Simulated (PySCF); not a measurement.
Timings for C10H10S2: X3LYP and PBE0

C10H10S2 (SMILES Cc1csc(-c2cc(C)cs2)c1) has 22 atoms, and is taken here as neutral and with spin multiplicity 1. An NMR calculation at the PBE0/pcSseg-1 level (268 basis functions) took 65 s in PySCF, on 1 thread of an Arm Neoverse V2.

Neighbour distances: C–S 1.72 to 1.74 Å, C–C 1.36 to 1.49 Å, C–H 1.07 to 1.09 Å. NMR calculations, run with PySCF 2.14.0 (with in-house routines). Settings: density fitting. Each run used 1 thread of an Arm Neoverse V2.

Method  Basis                     Mean C shielding (ppm)  Mean H shielding (ppm)  HOMO–LUMO gap (eV)  Wall time
PBE0    pcSseg-1 (268 functions)  73.9                    27.53                   4.51                65 s
X3LYP   def2-SVP (226 functions)  85.1                    27.95                   4.34                34 s

No ratio is drawn from the two times, since the runs differ in settings.

Times are wall-clock times, each measured once on a host shared with other jobs, which makes it rough. Results belong to these settings; their convergence is not shown here.
